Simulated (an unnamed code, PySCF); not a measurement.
# How long does CCSD(T) take for CH6BClSi?

CH6BClSi (SMILES BC[SiH2]Cl) has 10 atoms, and is taken here as neutral and with spin multiplicity 1. A run at the CCSD(T)/def2-TZVPP level (230 basis functions) needed 1.9 min in the unnamed code, on 2 threads of an Arm Neoverse V1.

Neighbour distances include: Si–Cl 2.06 Å, Si–C 1.88 Å, B–C 1.54 Å, Si–H 1.48 Å. Single points, run with the unnamed code. Each run used 2 threads of an Arm Neoverse V1.

| Method | Basis | Energy (hartree) | Correlation energy (hartree) | HOMO–LUMO gap (eV) | Dipole (D) | Wall time | Notes |
| --- | --- | --- | --- | --- | --- | --- | --- |
| BLYP-D4 | def2-TZVPP (230 functions) | −816.30264 | – | 4.79 | – | 3.3 s |  |
| revPBE-D4 | def2-TZVPP (230 functions) | −816.19312 | – | 4.86 | – | 3.0 s |  |
| B97M-V | def2-TZVPP (230 functions) | −816.16136 | – | 5.49 | – | 16 s |  |
| r²SCAN-D4 | def2-TZVPP (230 functions) | −816.24021 | – | 5.47 | 0.77 | 7.5 s | also forces |
| CAM-B3LYP-D4 | def2-TZVPP (230 functions) | −816.32396 | – | 9.47 | – | 5.5 s |  |
| HSE06-D4 | def2-TZVPP (230 functions) | −815.96330 | – | 6.27 | – | 4.9 s |  |
| PBE0-D4 | def2-TZVPP (230 functions) | −815.98298 | – | 7.05 | – | 4.5 s |  |
| B2PLYP | def2-TZVPP (230 functions) | −816.02144 | – | – | – | 7.5 s | 12 frozen orbitals |
| MP2 | def2-QZVPP (434 functions) | −815.23343 | −0.63668 | – | – | 28 s | 12 frozen orbitals |
| RPA@PBE | def2-TZVPP (230 functions) | −815.57629 | −1.05095 | – | – | 6.5 s | 12 frozen orbitals |
| CCSD(T) | def2-TZVPP (230 functions) | −815.24417 | −0.67252 | – | – | 1.9 min | 12 frozen orbitals |

With matching settings and hardware, B2PLYP/def2-TZVPP took about 2.3 times as long as BLYP-D4/def2-TZVPP, RPA@PBE/def2-TZVPP about 2.0 times and CCSD(T)/def2-TZVPP about 35 times. No ratio to BLYP-D4/def2-TZVPP is drawn for r²SCAN-D4/def2-TZVPP or MP2/def2-QZVPP, since the runs differ in settings.

Another geometry was used too. Neighbour distances include: Si–Cl 2.07 Å, Si–C 1.88 Å, B–C 1.54 Å, Si–H 1.49 Å. NMR calculations, run with PySCF 2.14.0 (with in-house routines). Settings: pcSseg-2 (242 functions); density fitting. Each one ran with 1 thread of an Arm Neoverse V2.

| Method | Mean C shielding (ppm) | Mean H shielding (ppm) | HOMO–LUMO gap (eV) |
| --- | --- | --- | --- |
| PBE | 138.6 | 25.84 | 4.75 |
| B3LYP | 142.1 | 26.35 | 6.54 |

The CCSD(T)/def2-TZVPP run was launched with `dft run in.yaml --threads 2 --pin off --events-out ev --progress --plain --max-ram 4352MiB`.

Times are wall-clock times, each measured once on a shared host, where other jobs can slow it. The unnamed code was a development build of December 2026, and later builds may differ in speed. Unless noted, its times include a search for a lower state from other starts. Results belong to these settings; their convergence is not shown here.
